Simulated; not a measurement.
# BSnNH2Br: results and run times by method

BSnNH2Br (SMILES Br[BH2-][N+]#[Sn]) has 6 atoms, and is taken here as neutral and with spin multiplicity 2. A run at the r²SCAN-D4/def2-SVP level (96 basis functions) needed 1.9 s, on 2 threads of an Intel Xeon 6975P-C (Granite Rapids). Every run below took under ten seconds.

Neighbour distances: Sn–N 1.86 Å, B–Br 2.01 Å, B–N 1.45 Å, B–H 1.20 Å. Single points, computed with an electronic-structure code. Settings: unrestricted. Each one ran with 2 threads of an Intel Xeon 6975P-C (Granite Rapids).

| Method | Basis | Energy (hartree) | Wall time | Notes |
| --- | --- | --- | --- | --- |
| r²SCAN-D4 | def2-SVP (96 functions) | −2868.88411 | 1.9 s | no search from other starts; core potential |
| HF | STO-3G (57 functions) | −8587.23408 | 3.6 s |  |

No ratio is drawn from the two times, since the runs differ in settings. ⟨S²⟩ of the unrestricted determinant reaches 1.40, against 0.75 for a pure spin state.

The r²SCAN-D4/def2-SVP run was launched with `dft run input.yaml --threads 2 --pin off --max-ram 4350MiB --events-out events.jsonl --progress --plain --runs-dir runs`.

Each time is the wall time of a single run on a shared host, where other jobs can slow it. The program was a development build of December 2026, and later builds may differ in speed. Unless noted, its times include a search for a lower state from other starts. Results belong to these settings; their convergence is not shown here.
